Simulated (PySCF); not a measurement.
# The cost of calculations on C10H12ClFN2

C10H12ClFN2 (SMILES Fc1ccc(N2CCNCC2)cc1Cl) has 26 atoms, and is taken here as neutral and with spin multiplicity 1. An NMR calculation at the B3LYP/pcSseg-1 level (305 basis functions) finished in 2.2 min in PySCF, on 1 thread of an AMD EPYC 9R14 (Zen 4).

Neighbour distances include: C–Cl 1.73 Å, C–F 1.35 Å, C–N 1.38 to 1.45 Å, C–C 1.38 to 1.54 Å. NMR calculations, run with PySCF 2.14.0 (with in-house routines). Settings: pcSseg-1 (305 functions); density fitting. Each run used 1 thread of an AMD EPYC 9R14 (Zen 4).
- PBE: 2.4 min; mean C shielding 80.8 ppm, mean H shielding 27.92 ppm, HOMO–LUMO gap 3.29 eV
- B3LYP: 2.2 min; mean C shielding 78.1 ppm, mean H shielding 28.14 ppm, HOMO–LUMO gap 4.85 eV
- PBE0: 2.3 min; mean C shielding 84.6 ppm, mean H shielding 28.00 ppm, HOMO–LUMO gap 5.21 eV

No ratio to PBE is drawn for B3LYP or PBE0, because of possibly different loads on the hosts. A busy host probably lengthened the runs of B3LYP and PBE0.

Times are wall-clock times, each measured once on a shared host, where other jobs can slow it. The results hold for the settings shown, and need not be converged.
